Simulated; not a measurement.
# What PBE and HSE06 cost for InSn23O47

The system is a supercell of composition InSn23O47. A run at the HSE06 level (71 atoms, 1×1×1 k mesh) took 3.1 min, on 8 threads of an Intel Xeon Platinum 8259CL (Cascade Lake), building on an earlier run.

Cell: 71 atoms, edges of 9.655, 9.655 and 9.714 Å, angles of 90°, 12.75 Å³ per atom. Single points with forces, computed with an electronic-structure code. Settings: a 1×1×1 k mesh; spin-polarised; total moment held. Each one ran with 8 threads of an Intel Xeon Platinum 8259CL (Cascade Lake).

| Method | Basis | Gap (eV) | Largest force (eV/Å) | Net moment (μB) | Wall time | Notes |
| --- | --- | --- | --- | --- | --- | --- |
| PBE | PAW (an earlier set), 420 eV | 0.07 | 0.031 | 1.00 | 5.3 s | started from an earlier run |
| r²SCAN | PAW (an earlier set), 500 eV | 0.13 | 0.155 | 1.00 | 24 s |  |
| HSE06 | PAW (an earlier set), 420 eV | 0.38 | 0.298 | 1.00 | 3.1 min | started from an earlier run; also populations, field gradients and analysis of states |

No ratio to PBE is drawn for r²SCAN or HSE06, since the runs differ in settings. The gap is 0.31 eV wider with HSE06 than with PBE. At one k point in this cell, the results of HSE06 may be off.

The HSE06 run was launched with `dft run input.yaml --threads 8 --pin off --max-ram 19783MiB --backend cpu --events-out ev --progress --plain --runs-dir out`.

Each time is the wall time of a single run on a host shared with other jobs, which makes it rough. The program was a development build of December 2026, and later builds may differ in speed. With spin, its times can include a search for a lower state. Gaps lie between the cell's highest filled and lowest empty level on the k mesh. Results belong to these settings; their convergence is not shown here.
